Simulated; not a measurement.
# Timings for SnH4O4: PBE, CCSD(T) and more

SnH4O4 has 9 atoms, and is taken here as neutral and with spin multiplicity 1. A run at the CCSD(T)/def2-SVP level (102 basis functions) finished in 9.0 s, on 4 threads of an Arm Neoverse V1, building on an earlier run. Every run below took under ten seconds.

Neighbour distances: Sn–O 1.88 to 2.37 Å, O–O 1.45 Å, Sn–H 1.71 Å, O–H 0.97 to 1.05 Å. Single points, computed with an electronic-structure code. Settings: no search from other starts; core potential. Each one ran with 4 threads of an Arm Neoverse V1.

| Method | Basis | Energy (hartree) | Correlation energy (hartree) | HOMO–LUMO gap (eV) | Dipole (D) | Wall time | Notes |
| --- | --- | --- | --- | --- | --- | --- | --- |
| LDA | def2-TZVP (198 functions) | −515.15239 | – | 3.38 | – | 1.0 s | started from an earlier run |
| PBE-D4 | def2-TZVP (198 functions) | −517.33630 | – | 3.42 | – | 1.6 s | started from an earlier run |
| r²SCAN-D4 | def2-TZVP (198 functions) | −517.57091 | – | 3.96 | – | 3.1 s | started from an earlier run |
| HF | def2-mTZVP (144 functions) | −515.08516 | – | – | 3.95 | 1.7 s | also forces |
| B3LYP-D4 | def2-TZVP (198 functions) | −517.71475 | – | 5.30 | – | 2.2 s | started from an earlier run |
| HSE06-D4 | def2-TZVP (198 functions) | −517.30227 | – | 5.10 | – | 2.4 s | started from an earlier run |
| PBE0-D4 | def2-TZVP (198 functions) | −517.31700 | – | 5.88 | – | 2.4 s | started from an earlier run |
| B2PLYP | def2-TZVP (198 functions) | −517.22782 | – | – | – | 4.2 s | 8 frozen orbitals; started from an earlier run |
| MP2 | def2-TZVP (198 functions) | −516.42099 | −1.30465 | – | – | 2.3 s | 8 frozen orbitals; started from an earlier run |
| RPA@PBE | def2-TZVP (198 functions) | −516.96340 | −1.93686 | – | – | 4.6 s | 8 frozen orbitals; started from an earlier run |
| CCSD(T) | def2-SVP (102 functions) | −515.65455 | −0.93976 | – | – | 9.0 s | 8 frozen orbitals; started from an earlier run |

No ratio to PBE-D4/def2-TZVP is drawn for the higher levels, because of different settings or a start from an earlier run.

The CCSD(T)/def2-SVP run was launched with `dft run in.yaml --threads 4 --pin off --events-out ev --progress --plain --max-ram 3916MiB`.

Times are wall-clock times, each measured once on a shared host, where other jobs can slow it. The times of the program are those of a development build of December 2026. Results belong to these settings; their convergence is not shown here.
